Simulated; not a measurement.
# Timings for SnNH3O: r²SCAN, CCSD(T) and more

SnNH3O (SMILES N[O][SnH]) has 6 atoms, and is taken here as neutral and with spin multiplicity 1. A run at the CCSD(T)/def2-TZVP level (130 basis functions) took 20 s, on 2 threads of an Arm Neoverse V2. Every run below took under a minute.

Neighbour distances: Sn–O 2.05 Å, N–O 1.43 Å, Sn–H 1.87 Å, N–H 1.02 Å. Single points, computed with an electronic-structure code. Each run used 2 threads of an Arm Neoverse V2.
- r²SCAN-D4 (def2-SVP, 69 functions; no search from other starts; core potential): 0.98 s; energy −345.91128 hartree, HOMO–LUMO gap 1.97 eV
- HF (STO-3G, 40 functions): 0.22 s; energy −6092.52369 hartree

No cost ratio is given, since the runs differ in settings.

Another geometry was used too. Neighbour distances: Sn–O 2.01 Å, N–O 1.42 Å, Sn–H 1.79 Å, N–H 1.02 Å. Single point, run with an electronic-structure code. Settings: def2-TZVP (130 functions); core potential. CCSD(T) (6 frozen orbitals) took 20 s on 2 threads of an Arm Neoverse V2. Result: energy −345.18477 hartree, correlation energy −0.79113 hartree.

The CCSD(T)/def2-TZVP run was launched with `dft run input.yaml --threads 2 --pin off --max-ram 5220MiB --events-out events.jsonl --progress --plain --runs-dir runs`.

Times are wall-clock times, each measured once on a shared host, where other jobs can slow it. The program was a development build of December 2026, and later builds may differ in speed. Unless noted, its times include a search for a lower state from other starts. Results belong to these settings; their convergence is not shown here.
